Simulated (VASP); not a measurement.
# As (Pm-3m) in VASP: further runs

Aim: see how the results for As move with the level of theory and the settings. Levels: PBEsol, LDA. Tasks: phonons, elastic constants.

Program: VASP 6.6.1. These are calculated values, not measurements. Logs are shortened: lines on timing, memory, paths and dates and some standing lists are left out, and cuts for length are marked.

## 1. The crystal as given

The structure is cubic, space group Pm-3m (No. 221). Conventional cell: a = 2.704 Å, b = 2.704 Å, c = 2.704 Å, α = 90.00°, β = 90.00°, γ = 90.00°. Around As (site symmetry m-3m) lie 6 As at 2.70 Å.

This isn't the form of As at room conditions, which is rhombohedral.

## 2. Phonons, PBEsol

INCAR reads:

```
ALGO = Normal
EDIFF = 1E-8
ENCUT = 520
GGA = PS
IBRION = 8
ISIF = 2
ISMEAR = -1
LASPH = True
LCHARG = True
LREAL = False
LWAVE = False
NBANDS = 8
NELM = 60
NSW = 1
PREC = Accurate
SIGMA = 0.05
```

KPOINTS reads:

```
k-points
0
Gamma
  8 8 8
```

POSCAR reads:

```
As
1.0
    2.7036817444      0.0000000000      0.0000000000
    0.0000000000      2.7036817444      0.0000000000
    0.0000000000      0.0000000000      2.7036817444
As
1
Direct
    0.5000000000      0.5000000000      0.5000000000
```

Potentials or basis: VASP PAW PBE potentials, release 64 (As).

Command:

```bash
> cat potpaw_PBE.64/As/POTCAR > POTCAR
> mpirun -np 1 vasp_std > vasp.out
```

OUTCAR:

```text
EDIFF = 1E-8
   ENCUT = 520
   GGA = PS
   IBRION = 8
   ISIF = 2
   ISMEAR = -1
   LASPH = True
   LREAL = False
   NELM = 60
   NSW = 1
   PREC = Accurate

 ion  position               nearest neighbor table
   1  0.500  0.500  0.500-

  LATTYP: Found a simple cubic cell.
 ALAT       =     2.7036817444

  Lattice vectors:

 A1 = (   2.7036817444,   0.0000000000,   0.0000000000)
 A2 = (   0.0000000000,   2.7036817444,   0.0000000000)
 A3 = (   0.0000000000,   0.0000000000,   2.7036817444)

Analysis of symmetry for initial positions (statically):
=====================================================================
 Subroutine PRICEL returns:
 Original cell was already a primitive cell.

 Routine SETGRP: Setting up the symmetry group for a
 simple cubic supercell.

 Subroutine GETGRP returns: Found 48 space group operations
 (whereof 48 operations were pure point group operations)
 out of a pool of 48 trial point group operations.

The static configuration has the point symmetry O_h .

Analysis of symmetry for dynamics (positions and initial velocities):
=====================================================================
 Subroutine PRICEL returns:
 Original cell was already a primitive cell.

 Routine SETGRP: Setting up the symmetry group for a
 simple cubic supercell.

 Subroutine GETGRP returns: Found 48 space group operations
 (whereof 48 operations were pure point group operations)
 out of a pool of 48 trial point group operations.

The dynamic configuration has the point symmetry O_h .

 Subroutine INISYM returns: Found 48 space group operations
 (whereof 48 operations are pure point group operations),
 and found     1 'primitive' translations

----------------------------------------------------------------------------------------

                                     Primitive cell

  volume of cell :      19.7636

  direct lattice vectors                    reciprocal lattice vectors
     2.703681744  0.000000000  0.000000000     0.369866018  0.000000000  0.000000000
     0.000000000  2.703681744  0.000000000     0.000000000  0.369866018  0.000000000
     0.000000000  0.000000000  2.703681744     0.000000000  0.000000000  0.369866018

  length of vectors
     2.703681744  2.703681744  2.703681744     0.369866018  0.369866018  0.369866018

  position of ions in fractional coordinates (direct lattice)
     0.500000000  0.500000000  0.500000000

  ion indices of the primitive-cell ions
   primitive index   ion index
                 1           1

----------------------------------------------------------------------------------------

 KPOINTS: k-points

Automatic generation of k-mesh.
 Grid dimensions read from file:
 generate k-points for:    8    8    8

 Generating k-lattice:

  Cartesian coordinates                     Fractional coordinates (reciprocal lattice)
     0.046233252  0.000000000  0.000000000     0.125000000  0.000000000  0.000000000
     0.000000000  0.046233252  0.000000000     0.000000000  0.125000000  0.000000000
     0.000000000  0.000000000  0.046233252     0.000000000  0.000000000  0.125000000

  Length of vectors
     0.046233252  0.046233252  0.046233252

  Shift w.r.t. Gamma in fractional coordinates (k-lattice)
     0.000000000  0.000000000  0.000000000

 Subroutine IBZKPT returns following result:
 ===========================================

 Found     35 irreducible k-points:

 Following reciprocal coordinates:
            Coordinates               Weight
  0.000000  0.000000  0.000000      1.000000
  0.125000  0.000000  0.000000      6.000000
  0.250000  0.000000  0.000000      6.000000
  0.375000  0.000000  0.000000      6.000000
  0.500000  0.000000  0.000000      3.000000
  0.125000  0.125000  0.000000     12.000000
[... 16 lines left out ...]
  0.375000  0.375000  0.125000     24.000000
  0.500000  0.375000  0.125000     24.000000
 [... further k-points ...]
   k-points           NKPTS =     35   k-points in BZ     NKDIM =     35   number of bands    NBANDS=      8
   number of dos      NEDOS =    301   number of ions     NIONS =      1
   total plane-waves  NPLWV =   8000
   dimension x,y,z NGX =    20 NGY =   20 NGZ =   20
   dimension x,y,z NGXF=    40 NGYF=   40 NGZF=   40
   ions per type =               1
   NGX,Y,Z   is equivalent  to a cutoff of  12.30, 12.30, 12.30 a.u.
   NGXF,Y,Z  is equivalent  to a cutoff of  24.60, 24.60, 24.60 a.u.
 SYSTEM =  unknown system
   PREC   = accura    normal or accurate (medium, high low for compatibility)
   ISTART =      0    job   : 0-new  1-cont  2-samecut
   ICHARG =      2    charge: 1-file 2-atom 10-const
   ISPIN  =      1    spin polarized calculation?
   LNONCOLLINEAR =      F non collinear calculations
   LSORBIT =      F    spin-orbit coupling
   LASPH  =      T    aspherical Exc in radial PAW
   ENCUT  =  520.0 eV  38.22 Ry    6.18 a.u.   5.03  5.03  5.03*2*pi/ulx,y,z
   NELM   =     60;   NELMIN=  2; NELMDL= -5     # of ELM steps
   EDIFF  = 0.1E-07   stopping-criterion for ELM
   LREAL  =      F    real-space projection
   EDIFFG = 0.1E-06   stopping-criterion for IOM
   NSW    =      1    number of steps for IOM
   IBRION =      8    ionic relax: 0-MD 1-quasi-New 2-CG
   NFREE  =      0    steps in history (QN), initial steepest desc. (CG)
   ISIF   =      2    stress and relaxation
   ISYM   =      2    0-nonsym 1-usesym 2-fastsym
   POTIM  = 0.5000    time-step for ionic-motion
   TEBEG  =    0.0;   TEEND  =   0.0 temperature during run
   PSTRESS=    0.0 pullay stress
   NELECT =       5.0000    total number of electrons
   NUPDOWN=      -1.0000    fix difference up-down
   EMIN   =  10.00;   EMAX   =-10.00  energy-range for DOS
   EFERMI =   0.00;   METHOD = LEGACY
   ISMEAR =    -1;   SIGMA  =   0.05  broadening in eV -4-tet -1-fermi 0-gaus
   EFERMI_NEDOS =   21; number of points for ismear=-14 and -15
   IALGO  =     38    algorithm
   IMIX   =      4    mixing-type and parameters
     AMIX     =   0.40;   BMIX     =  1.00
     AMIX_MAG =   1.60;   BMIX_MAG =  1.00
  volume/ion in A,a.u.               =      19.76       133.37
  Fermi-wavevector in a.u.,A,eV,Ry     =   1.035403  1.956627 14.586243  1.072059
  Thomas-Fermi vector in A             =   2.169744
   LORBIT       =      0    0 simple, 1 ext, 2 COOP (PROOUT), +10 PAW based schemes
   GGA     = PS    functional components
   LHFCALC =     F    Hartree Fock is set to
   AEXX    =    0.0000 exact exchange contribution
   IVDW    =     0    specifies the selected vdW correction
   LEPSILON=     F    determine dielectric tensor
   LRPA    =     F    only Hartree local field effects (RPA)
 non-spin polarized calculation
  energy-cutoff  :      520.00
  volume of cell :       19.76
 maximum number of plane-waves:       554
   NGX = 11   NGY = 11   NGZ = 11

--------------------------------------- Ionic step        1  -------------------------------------------

 number of electron       5.0000001 magnetization

 Free energy of the ion-electron system (eV)
  ---------------------------------------------------
  ext. energy  EPLUGINS =         0.00000000
  ---------------------------------------------------
  free energy    TOTEN  =        -5.01425030 eV

  energy without entropy =       -5.00693443  energy(sigma->0) =       -5.01059236

 E-fermi :   5.7692     XC(G=0): -10.5607

 val. band max:        5.7557989769   @ k =   0.3750   0.2500   0.1250
 cond. band min:       6.0775877957   @ k =   0.3750   0.2500   0.2500
 fundamental gap:      0.3217888188
 Fermi energy:         5.7692100982

 k-point     1 :       0.0000    0.0000    0.0000
  band No.  band energies     occupation
      1      -9.1872      2.00000
      2       9.9525      0.00000
      3       9.9525      0.00000
      4       9.9525      0.00000
      5      14.3079      0.00000
      6      14.3079      0.00000
      7      16.2007      0.00000
      8      30.7532      0.00000

 k-point     2 :       0.1250    0.0000    0.0000
  band No.  band energies     occupation
      1      -8.8999      2.00000
      2       7.1321      0.00000
      3      10.2044      0.00000
      4      10.2044      0.00000
      5      14.5656      0.00000
      6      15.6977      0.00000
      7      18.3819      0.00000
      8      27.6234      0.00000

 k-point     3 :       0.2500    0.0000    0.0000
  band No.  band energies     occupation
      1      -8.0654      2.00000
      2       3.3636      2.00000
      3      10.8993      0.00000
      4      10.8993      0.00000
      5      15.3067      0.00000
      6      16.7008      0.00000
      7      22.8365      0.00000
      8      24.1558      0.00000
[... 210 lines left out ...]
 k-point    23 :       0.3750    0.3750    0.1250
  band No.  band energies     occupation
      1      -4.1839      2.00000
      2       2.4529      2.00000
      3       2.8898      2.00000
      4      10.8223      0.00000
      5      11.3484      0.00000
      6      19.2833      0.00000
      7      19.8956      0.00000
      8      23.3561      0.00000

 k-point    24 :       0.5000    0.3750    0.1250
  band No.  band energies     occupation
      1      -3.3382      2.00000
      2       1.1933      2.00000
      3       3.2986      2.00000
      4       9.7133      0.00000
      5      11.7845      0.00000
      6      18.5279      0.00000
      7      20.3082      0.00000
      8      24.1036      0.00000

 [... further k-points ...]
[... 5 lines left out ...]
  --------------------------------------------------------------------------------------
  -------------------------------------------------------------------------------------
  Total       -0.0205426     -0.0205426     -0.0205426      0.0000000      0.0000000      0.0000000
  in kB       -1.6653257     -1.6653257     -1.6653257      0.0000000      0.0000000      0.0000000
  external PRESSURE =      -1.6653257 kB  Pullay stress =       0.0000000 kB

 VOLUME and BASIS-vectors are now :
 -----------------------------------------------------------------------------
  energy-cutoff  :      520.00
  volume of cell :       19.76
      direct lattice vectors                 reciprocal lattice vectors
     2.703681744  0.000000000  0.000000000     0.369866018  0.000000000  0.000000000
     0.000000000  2.703681744  0.000000000     0.000000000  0.369866018  0.000000000
     0.000000000  0.000000000  2.703681744     0.000000000  0.000000000  0.369866018

 POSITION                                       TOTAL-FORCE (eV/Angst)
 -----------------------------------------------------------------------------------
      1.35184      1.35184      1.35184         0.000000      0.000000      0.000000
 -----------------------------------------------------------------------------------
    total drift:                                0.000000      0.000000      0.000000

  FREE ENERGIE OF THE ION-ELECTRON SYSTEM (eV)
  ---------------------------------------------------
  free  energy   TOTEN  =        -5.0142503030 eV

  energy  without entropy=       -5.0069344251  energy(sigma->0) =       -5.01059236

[... ionic steps 2 to 3 ...]

--------------------------------------- Ionic step        4  -------------------------------------------

 Free energy of the ion-electron system (eV)
  ---------------------------------------------------
  ---------------------------------------------------
  free energy    TOTEN  =        -0.02920393 eV

  energy without entropy =       -0.02920393

------------------------ aborting loop because EDIFF is reached ----------------------------------------

 INTERNAL STRAIN TENSOR  FOR ION    1  DIRECTION 1   (eV/Angst):
 -----------------------------------------------------------------------------
    -0.03694 -0.00000 -0.00000
     0.00000  0.01008  0.00000
     0.00000  0.00000  0.01008

 INTERNAL STRAIN TENSOR FOR ION    1 for displacements in x,y,z  (eV/Angst):
          X           Y           Z          XY          YZ          ZX
  --------------------------------------------------------------------------------
  x     0.00000     0.00000     0.00000     0.00000     0.00000     0.00000
  y     0.00000     0.00000     0.00000     0.00000     0.00000     0.00000
  z     0.00000     0.00000     0.00000     0.00000     0.00000     0.00000

 SECOND DERIVATIVES (NOT SYMMETRIZED)
 ------------------------------------
               1X          1Y          1Z
  1X    -0.000578   -0.000000   -0.000000
  1Y    -0.000000   -0.000578   -0.000000
  1Z    -0.000000   -0.000000   -0.000578

 Eigenvectors and eigenvalues of the dynamical matrix
 ----------------------------------------------------

   1 f  =    0.043421 THz     0.272821 2PiTHz    1.448360 cm-1     0.179574 meV
             X         Y         Z           dx          dy          dz
      1.351841  1.351841  1.351841     0.822192   -0.569210    0.000000

   2 f  =    0.043421 THz     0.272821 2PiTHz    1.448360 cm-1     0.179574 meV
             X         Y         Z           dx          dy          dz
      1.351841  1.351841  1.351841    -0.569210   -0.822192    0.000000

   3 f  =    0.043421 THz     0.272821 2PiTHz    1.448360 cm-1     0.179574 meV
             X         Y         Z           dx          dy          dz
      1.351841  1.351841  1.351841     0.000000    0.000000    1.000000

--------------------------------------------------------------------------------------------------------

 ELASTIC MODULI CONTR FROM IONIC RELAXATION (kBar)
 Direction    XX          YY          ZZ          XY          YZ          ZX
 --------------------------------------------------------------------------------
 XX           0.0000      0.0000      0.0000      0.0000      0.0000      0.0000
 YY           0.0000      0.0000      0.0000      0.0000      0.0000      0.0000
 ZZ           0.0000      0.0000      0.0000      0.0000      0.0000      0.0000
 XY           0.0000      0.0000      0.0000      0.0000      0.0000      0.0000
 YZ           0.0000      0.0000      0.0000      0.0000      0.0000      0.0000
 ZX           0.0000      0.0000      0.0000      0.0000      0.0000      0.0000
 --------------------------------------------------------------------------------
```

Run time: 9.3 s. Hardware: 1 thread of Intel Xeon 6975P-C (Granite Rapids), shared host; peak memory 0.14 GiB.

Caveat: the PAW data sets were made with another functional, which shifts forces and pressure a little.

## 3. Elastic constants, PBEsol

INCAR reads:

```
PREC     = Accurate       # precision mode
ENCUT    = 600            # plane-wave cutoff, eV
EDIFF    = 1E-8           # SCF threshold, eV
ISMEAR   = -1             # smearing method
SIGMA    = 0.05           # smearing width, eV
LREAL    = F              # projectors in reciprocal space
LASPH    = T              # aspherical terms in the spheres
NELM     = 60             # most SCF steps
ALGO     = Normal         # electronic algorithm
ISIF     = 3              # what is computed and relaxed
LWAVE    = F              # write WAVECAR
LCHARG   = F              # write CHGCAR
GGA      = PS             # functional
NBANDS   = 8              # bands
IBRION   = 6              # ionic algorithm
NFREE    = 2            
POTIM    = 0.015          # step
NSW      = 1              # ionic steps
```

KPOINTS reads:

```
Automatic mesh
0
Gamma
  8 8 8
```

POSCAR is that of step 2.

Potentials or basis: VASP PAW PBE potentials, release 64 (As).

Command:

```bash
> cat potpaw_PBE.64/As/POTCAR > POTCAR
> mpirun -np 1 vasp_std > vasp.out
```

It took 57 s on 1 thread of Intel Xeon 6975P-C (Granite Rapids), shared host; peak memory 0.19 GiB.

Results (log left out):

```
Elastic constants C11, C12, C44 : 130, 72, -29 GPa
Voigt bulk modulus              : 92 GPa
```

Elastic tensor in Voigt notation (GPa, in the Cartesian axes of the cell as first typed):
```
130  72  72   0   0   0
 72 130  72   0   0   0
 72  72 130   0   0   0
  0   0   0 -29   0   0
  0   0   0   0 -29   0
  0   0   0   0   0 -29
```

Clamped-ion elastic tensor (GPa):
```
130  72  72   0   0   0
 72 130  72   0   0   0
 72  72 130   0   0   0
  0   0   0 -29   0   0
  0   0   0   0 -29   0
  0   0   0   0   0 -29
```

Note on the elastic constants: the cell is under a tension of 0.17 GPa (a pressure of −0.17 GPa), the mean of the first three numbers on OUTCAR's first "in kB" line. That line isn't among those quoted here. By the convention of its IBRION = 6 tables, VASP leaves the pressure out of the nine constants of the upper-left block (C11, C12, …, C33). The slopes of stress against strain, which give the moduli and decide stability, include it. So 0.17 GPa was taken from those nine, and the others, such as C44, are unchanged. That makes C11 130 GPa in place of 131.

Caveat: the elastic tensor has a negative eigenvalue, so either the cell is unstable as it stands or the mesh is too thin; the PAW data sets were made with another functional, which shifts forces and pressure a little.

## 4. Elastic constants, LDA

INCAR reads:

```
SYSTEM = As
  PREC = Accurate
  ENCUT = 600
  EDIFF = 1E-8
  ISMEAR = -1
  SIGMA = 0.05
  LREAL = .False.
  LASPH = .True.
  NELM = 60
  ALGO = Normal
  ISIF = 3
  LWAVE = .False.
  LCHARG = .True.
  GGA = CA
  NBANDS = 8
  IBRION = 6
  NFREE = 2
  POTIM = 0.015
  NSW = 1
```

KPOINTS reads:

```
regular mesh
0
Gamma
  7 7 7
  0 0 0
```

POSCAR is that of step 3.

Potentials or basis: VASP PAW LDA potentials, release 64 (As).

Command:

```bash
> cat potpaw_LDA.64/As/POTCAR > POTCAR
> mpirun -np 1 vasp_std > vasp.out
```

Run time: 53 s. Hardware: 1 thread of Intel Xeon Platinum 8259CL at 2.50GHz (Skylake/Cascade Lake), shared host; peak memory 0.16 GiB.

The run converged. Its results:

```yaml
Elastic_constants_C11_C12_C44: 293, -18, 12 GPa
Voigt_bulk_modulus: 86 GPa
```

Elastic tensor in Voigt notation (GPa, in the Cartesian axes of the cell as first typed):
```
293 -18 -18   0   0   0
-18 293 -18   0   0   0
-18 -18 293   0   0   0
  0   0   0  12   0   0
  0   0   0   0  12   0
  0   0   0   0   0  12
```

Clamped-ion elastic tensor (GPa):
```
293 -18 -18   0   0   0
-18 293 -18   0   0   0
-18 -18 293   0   0   0
  0   0   0  12   0   0
  0   0   0   0  12   0
  0   0   0   0   0  12
```

Note on the elastic constants: here the cell is under a tension of 2.5 GPa (a pressure of −2.5 GPa), so 2.5 GPa was taken from the nine constants of the upper-left block (C11, C12, …, C33). That makes C11 293 GPa in place of 295, and the Voigt bulk modulus 86 GPa in place of 88.

Caveat: the cell is under stress, which shifts elastic constants.
